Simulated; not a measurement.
Timings for CH6Al2BF: HF and r²SCAN

CH6Al2BF has 11 atoms, and is taken here as neutral and with spin multiplicity 1. A run at the r²SCAN-D4/def2-SVP level (108 basis functions) needed 1.8 s, on 2 threads of an Arm Neoverse V2. Every run below took under ten seconds.

Neighbour distances include: Al–Al 2.71 Å, Al–F 1.65 Å, Al–C 2.01 Å, Al–B 2.32 Å. Single points, computed with an electronic-structure code. Each run used 2 threads of an Arm Neoverse V2.

Method     Basis                     Energy (hartree)  Wall time  Notes
r²SCAN-D4  def2-SVP (108 functions)  −650.89222        1.8 s      no search from other starts
HF         STO-3G (39 functions)     −641.35513        0.14 s

No cost ratio is given, since the runs differ in settings.

The r²SCAN-D4/def2-SVP run was launched with:
    dft run input.yaml --threads 2 --pin off --max-ram 4350MiB --events-out events.jsonl --progress --plain --runs-dir runs

Each time is the wall time of a single run on a host shared with other jobs, which makes it rough. The times of the program are those of a development build of December 2026. Unless noted, its times include a search for a lower state from other starts. Results belong to these settings; their convergence is not shown here.
